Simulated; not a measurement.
Ge128H: results and run times by method

The system is a supercell of composition Ge128H with a charge of −1 per cell. A run at the HSE06 level (129 atoms, 1×1×1 shifted k mesh) took 5.7 min, on one NVIDIA GB300 GPU and 8 threads of an Arm Neoverse V2. Every run below took under ten minutes.

Cell: 129 atoms, edges of 16.053 Å, angles of 60°, 22.68 Å³ per atom. Single point with forces, populations and analysis of states, run with an electronic-structure code. Settings: plane waves to 420 eV with PAW; a 1×1×1 shifted k mesh; no spin polarisation; symmetry off. HSE06 took 5.7 min on one NVIDIA GB300 GPU and 8 threads of an Arm Neoverse V2. Result: largest force 0.136 eV/Å.

At one k point in this cell, the results of HSE06 may be off.

Starting cell: 129 atoms, edges of 16.053 Å, angles of 60°, 22.68 Å³ per atom. Its atoms' positions may differ from those above. Relaxation of the atoms, run with an electronic-structure code. Further output: populations. Settings: plane waves to 420 eV with PAW; a 1×1×1 shifted k mesh; no spin polarisation; symmetry off. PBEsol took 48 s on one NVIDIA GB300 GPU and 8 threads of an Arm Neoverse V2. Result: gap 0.24 eV.

The HSE06 run was launched with:
    dft run in.yaml --threads 8 --pin off --max-ram 118750MiB --runs-dir r --events-out ev --progress --plain --backend cuda --devices 0,

Each time is the wall time of a single run on a shared host, where other jobs can slow it. Other jobs may have used the GPU too. The times of the program are those of a development build of December 2026. Gaps lie between the cell's highest filled and lowest empty level on the k mesh. Results belong to these settings; their convergence is not shown here.
